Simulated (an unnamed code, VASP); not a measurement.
# What r²SCAN cost for KSi2Sb3

The system is a crystal of composition KSi2Sb3. A relaxation of cell and atoms at the r²SCAN+rVV10 level (6 atoms, 6×6×4 k mesh) needed 80 s in the unnamed code, on 2 threads of an Intel Xeon Platinum 8488C (Sapphire Rapids).

Starting cell: 6 atoms, space group Cmmm, edges of 6.352, 6.352 and 5.081 Å, angles of 90°, 90° and 131.1°, 25.75 Å³ per atom. Relaxation of cell and atoms, run with the unnamed code. Settings: plane waves to 500 eV with PAW; a 6×6×4 k mesh; no spin polarisation. r²SCAN+rVV10 took 80 s on 2 threads of an Intel Xeon Platinum 8488C (Sapphire Rapids). Result: relaxed volume 26.15 Å³/atom, no gap.

The cell is the same as at the start above. Single point with forces and stress, run with VASP 6.6.1. Settings: plane waves to 520 eV with PAW (K_sv, Sb, Si); a 4×4×4 k mesh; no spin polarisation; PBEsol. Result: no gap, pressure 0.1 GPa, largest force 0.013 eV/Å.

The r²SCAN+rVV10 run was launched with `dft run input.yaml --threads 2 --pin off --max-ram 2211MiB --backend cpu --events-out ev --progress --plain --runs-dir out`.

Times are wall-clock times, each measured once on a shared host, where other jobs can slow it. The times of the unnamed code are those of a development build of December 2026. The results hold for the settings shown, and need not be converged.
